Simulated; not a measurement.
# The cost of calculations on Si2NHF

Si2NHF (SMILES F[Si]1=[Si]N1) has 5 atoms, and is taken here as neutral and with spin multiplicity 2. A run at the CCSD(T)/def2-SVP level (69 basis functions) took 20 s, on 1 thread of an AMD EPYC (Zen 3). Every run below took under a minute.

Neighbour distances: Si–Si 2.53 Å, Si–F 1.65 Å, Si–N 1.71 to 1.80 Å, N–H 1.02 Å. Single points, run with an electronic-structure code. Settings: unrestricted. Each one ran with 1 thread of an AMD EPYC (Zen 3).

| Method | Basis | Energy (hartree) | Correlation energy (hartree) | Dipole (D) | Wall time | Notes |
| --- | --- | --- | --- | --- | --- | --- |
| PBE0 | def2-TZVPD (172 functions) | −733.88671 | – | 2.58 | 29 s | also forces |
| MP2 | def2-TZVPP (160 functions) | −733.08171 | −0.63607 | – | 20 s | 12 frozen orbitals |
| CCSD(T) | def2-SVP (69 functions) | −732.58160 | −0.54453 | – | 20 s | 12 frozen orbitals |

No ratio to PBE0/def2-TZVPD is drawn for MP2/def2-TZVPP or CCSD(T)/def2-SVP, since the runs differ in settings.

Another geometry was used too. Neighbour distances: Si–Si 2.36 Å, Si–F 1.67 Å, Si–N 1.70 to 1.80 Å, N–H 1.01 Å. Single point, computed with an electronic-structure code. Settings: def2-SVP (69 functions); unrestricted; no search from other starts. r²SCAN-D4 took 8.4 s on 1 thread of an AMD EPYC (Zen 3). Result: energy −733.75762 hartree.

The CCSD(T)/def2-SVP run was launched with `dft run input.yaml --threads 1 --pin off --max-ram 2610MiB --events-out events.jsonl --progress --plain --runs-dir runs`.

Each time is the wall time of a single run on a shared host, where other jobs can slow it. The program was a development build of December 2026, and later builds may differ in speed. Unless noted, its times include a search for a lower state from other starts. The results hold for the settings shown, and need not be converged.
